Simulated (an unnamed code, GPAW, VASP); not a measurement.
# How long does G₀W₀+BSE@PBE take for SnS2?

The system is a crystal of composition SnS2. A run at the G₀W₀+BSE@PBE level (3 atoms, 4×4×2 k mesh) took 8.8 min in VASP, with 1 MPI rank on an Intel Xeon Platinum 8259CL (Cascade Lake).

Cell: 3 atoms, space group P-3m1, edges of 3.639, 3.639 and 5.868 Å, angles of 90°, 90° and 120°, 22.43 Å³ per atom. Single points, computed with VASP 6.6.1. Settings: no spin polarisation.

| Method | Basis | k mesh | Gap (eV) | Lowest direct exciton (eV) | Pressure (GPa) | Largest force (eV/Å) | Wall time | Hardware | Notes |
| --- | --- | --- | --- | --- | --- | --- | --- | --- | --- |
| PBE | PAW (S_GW, Sn_d_GW), 450 eV | 4×4×3 | 1.42 | – | 4.6 | 0.188 | 18 s | 1 MPI rank, Intel Xeon 6975P-C (Granite Rapids) | also forces and stress |
| PBEsol | PAW (S, Sn_d), 400 eV | 4×4×3 | 1.34 | – | 1.5 | 0.040 | 8.5 s | 1 MPI rank, Intel Xeon Platinum 8375C (Ice Lake) | also forces, stress and field gradients |
| r²SCAN | PAW (S, Sn_d), 550 eV | 6×6×3 | 1.77 | – | 2.0 | 0.035 | 76 s | 1 MPI rank, AMD EPYC 7R13 (Zen 3) | also forces and stress |
| HF | PAW (S, Sn_d), 400 eV | 5×5×3 | 8.48 | – | 1.7 | 0.897 | 36 min | 1 MPI rank, Intel Xeon Platinum 8259CL (Cascade Lake) | also forces, stress and fields on a grid |
| B3LYP | PAW (S, Sn_d), 400 eV | 5×5×3 | 2.75 | – | 5.1 | 0.022 | 11 min | 1 MPI rank, Intel Xeon Platinum 8488C (Sapphire Rapids) | also forces and stress |
| HSE06 | PAW (S, Sn_d), 400 eV | 4×4×3 | 2.33 | – | 1.1 | 0.290 | 13 min | 1 MPI rank, Intel Xeon Platinum 8375C (Ice Lake) | also forces, stress and field gradients |
| HSE06 | PAW (S, Sn_d), 400 eV | 6×6×4 | 2.36 | – | 0.9 | 0.251 | 6.8 min | 1 × NVIDIA H100 + 1 MPI rank, AMD EPYC 7R13 (Zen 3) | also forces, stress and fields on a grid |
| PBE0 | PAW (S, Sn_d), 400 eV | 2×2×1 | 3.50 | – | 3.1 | 0.465 | 9.2 s | 1 MPI rank, Intel Xeon 6975P-C (Granite Rapids) | also forces and stress |
| G₀W₀@PBE | PAW (S_GW, Sn_d_GW), 300 eV | 4×4×2 | 2.33 | – | – | – | 6.2 min | 4 MPI ranks, Intel Xeon Platinum 8559C (Emerald Rapids) | 664 bands; screening to 200 eV |
| evGW₀@PBEsol | PAW (S_GW, Sn_d_GW), 450 eV | 4×4×3 | 2.38 | – | – | – | 17 min | 1 MPI rank, Intel Xeon 6975P-C (Granite Rapids) | 177 bands; screening to 150 eV; 4 iterations; PRECFOCK = Fast |
| evGW₀@RPBE | PAW (S_GW, Sn_d_GW), 300 eV | 3×3×2 | 2.85 | – | – | – | 3.0 min | 4 MPI ranks, Intel Xeon Platinum 8259CL (Cascade Lake) | 236 bands; screening to 130 eV; 4 iterations; PRECFOCK = Fast |
| G₀W₀+BSE@PBE | PAW (S_GW, Sn_d_GW), 500 eV | 4×4×2 | 2.30 | 2.34 | – | – | 8.8 min | 1 MPI rank, Intel Xeon Platinum 8259CL (Cascade Lake) | 130 bands; screening to 120 eV; BSE over 4 filled and 6 empty bands; PRECFOCK = Fast in GW |

With matching settings and hardware, HSE06 (CPU) took about 90 times as long as PBEsol. No ratio to PBEsol is drawn for the other higher levels, since the runs differ in hardware and settings. The gap is 0.99 eV wider with HSE06 (CPU) than with PBEsol. The 2.33 eV of G₀W₀@PBE is a quasiparticle gap; its starting point has 1.50 eV. The exciton of G₀W₀+BSE@PBE is to be compared with that run's direct quasiparticle gap of 2.78 eV. The times of r²SCAN, HF, B3LYP, HSE06 (CPU), HSE06 (GPU) and PBE0 include a first step with PBE, which took 17 s, 11 s, 5.8 s, 6.5 s, 12 s and 2.6 s. Of the 8.8 min for G₀W₀+BSE@PBE, the GW step itself took 5.1 min and the BSE step took 17 s.

The starting cell is the same as above. Relaxations of cell and atoms, computed with the unnamed code. Settings: no spin polarisation.

| Method | Basis | k mesh | Relaxed volume (Å³/atom) | Gap (eV) |
| --- | --- | --- | --- | --- |
| PBE | PAW, 420 eV | 8×8×5 | 27.48 | 1.54 |
| r²SCAN | PAW, 500 eV | 10×10×6 | 24.40 | 1.92 |
| HF | PAW, 420 eV | 4×4×3 | 31.54 | 8.67 |
| HSE06 | PAW, 420 eV | 6×6×4 | 26.39 | 2.50 |
| PBE0 | PAW, 420 eV | 4×4×3 | 26.50 | 3.29 |

No ratio to PBE is drawn for r²SCAN, HSE06 or PBE0, since the runs differ in hardware and settings.

Another cell: 3 atoms, space group P-3m1, edges of 3.661, 3.661 and 5.962 Å, angles of 90°, 90° and 120°, 23.06 Å³ per atom. Single points, run with the unnamed code.

| Method | Basis | k mesh | Gap (eV) | Pressure (GPa) | Largest force (eV/Å) | Notes |
| --- | --- | --- | --- | --- | --- | --- |
| PBE | PAW, 420 eV | 6×6×4 | 1.50 | 3.1 | 0.216 | no spin polarisation; also forces and stress |
| r²SCAN+SOC | fully relativistic PAW, 500 eV | 12×12×4 | 1.81 | 0.9 | 0.039 | noncollinear spin; also forces, stress and bands on a path |
| G₀W₀@PBE | PAW, 420 eV | 6×6×4 | 2.35 | – | – | 736 empty bands; screening to 260 eV; contour deformation; no spin polarisation |

No ratio to PBE is drawn for r²SCAN+SOC or G₀W₀@PBE, since the runs differ in hardware and settings. The 2.35 eV of G₀W₀@PBE is a quasiparticle gap; its starting point has 1.50 eV.

Cell: 3 atoms, space group P-3m1, edges of 3.639, 3.639 and 5.868 Å, angles of 90°, 90° and 120°, 22.43 Å³ per atom. Single points, computed with GPAW 26.7.0. Settings: plane waves to 450 eV with PAW; no spin polarisation.

| Method | k mesh | Gap (eV) | Largest force (eV/Å) | Notes |
| --- | --- | --- | --- | --- |
| PBE | 7×7×4 | 1.47 | 0.219 | also forces and stress |
| B3LYP | 4×4×2 | 2.75 | – |  |
| G₀W₀@PBEsol | 4×4×2 | 2.47 | – | screening to 100 eV, extrapolated; plasmon pole |

No ratio to PBE is drawn for B3LYP or G₀W₀@PBEsol, since the runs differ in hardware or settings. The 2.47 eV of G₀W₀@PBEsol is a quasiparticle gap; its starting point has 1.42 eV.

Each step of the G₀W₀+BSE@PBE run was launched with `mpirun -np 1 vasp_std > vasp.out`.

Each time is the wall time of a single run on a host shared with other jobs, which makes it rough. Other jobs may have used the GPU too. The unnamed code was a development build of December 2026. Gaps are read on the k mesh, which can miss the band edges. The 2×2×1 mesh is coarse, and a denser one would cost more. The results hold for the settings shown, and need not be converged.
